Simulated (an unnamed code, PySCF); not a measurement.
# C6H11: results and run times by method

C6H11 (SMILES C=CC[C+](C)C) has 17 atoms, and is taken here with a charge of +1 and with spin multiplicity 1.

Neighbour distances: C–C 1.33 to 1.54 Å, C–H 1.08 to 1.10 Å. Single points, computed with the unnamed code. Hardware for each run: 4 threads of an Arm Neoverse V1.
- r²SCAN-D4 (def2-SVP, 139 functions; no search from other starts): 1.9 s; energy −234.62308 hartree
- HF (STO-3G, 41 functions): 0.16 s; energy −230.57159 hartree

No ratio is drawn from the two times, since the runs differ in settings.

Another geometry was used too. Neighbour distances: C–C 1.35 to 1.54 Å, C–H 1.09 to 1.11 Å. NMR calculation, run with PySCF 2.14.0 (with in-house routines). Settings: pcSseg-1 (157 functions); density fitting; PBE0. Result: mean C shielding 72.3 ppm, mean H shielding 26.88 ppm, HOMO–LUMO gap 5.54 eV.

The r²SCAN-D4/def2-SVP run was launched with `dft run input.yaml --threads 4 --pin off --max-ram 7830MiB --events-out events.jsonl --progress --plain --runs-dir runs`.

Times are wall-clock times, each measured once on a shared host, where other jobs can slow it. The times of the unnamed code are those of a development build of December 2026. Unless noted, its times include a search for a lower state from other starts. The results hold for the settings shown, and need not be converged.
